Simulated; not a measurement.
CHClGaSi: results and run times by method

CHClGaSi (SMILES [C]1[SiH][Cl]->[Ga]1) has 5 atoms, and is taken here as neutral and with spin multiplicity 2. A run at the r²SCAN-D4/def2-SVP level (87 basis functions) needed 3.6 s, on 1 thread of an Intel Xeon 6975P-C (Granite Rapids). Every run below took under a minute.

Neighbour distances include: Ga–Cl 2.45 Å, Ga–C 2.23 Å, Si–Cl 2.49 Å, Si–C 1.74 Å. Single points, computed with an electronic-structure code. Settings: unrestricted. Hardware for each run: 1 thread of an Intel Xeon 6975P-C (Granite Rapids).

Method     Basis                    Energy (hartree)  Wall time  Notes
r²SCAN-D4  def2-SVP (87 functions)  −2712.53227       3.6 s      no search from other starts
HF         STO-3G (42 functions)    −2679.00861       10 s

No ratio is drawn from the two times, since the runs differ in settings. ⟨S²⟩ of the unrestricted determinant reaches 2.48, against 0.75 for a pure spin state.

The r²SCAN-D4/def2-SVP run was launched with:
    dft run input.yaml --threads 1 --pin off --max-ram 2610MiB --events-out events.jsonl --progress --plain --runs-dir runs

Each time is the wall time of a single run on a host shared with other jobs, which makes it rough. The program was a development build of December 2026, and later builds may differ in speed. Unless noted, its times include a search for a lower state from other starts. Results belong to these settings; their convergence is not shown here.
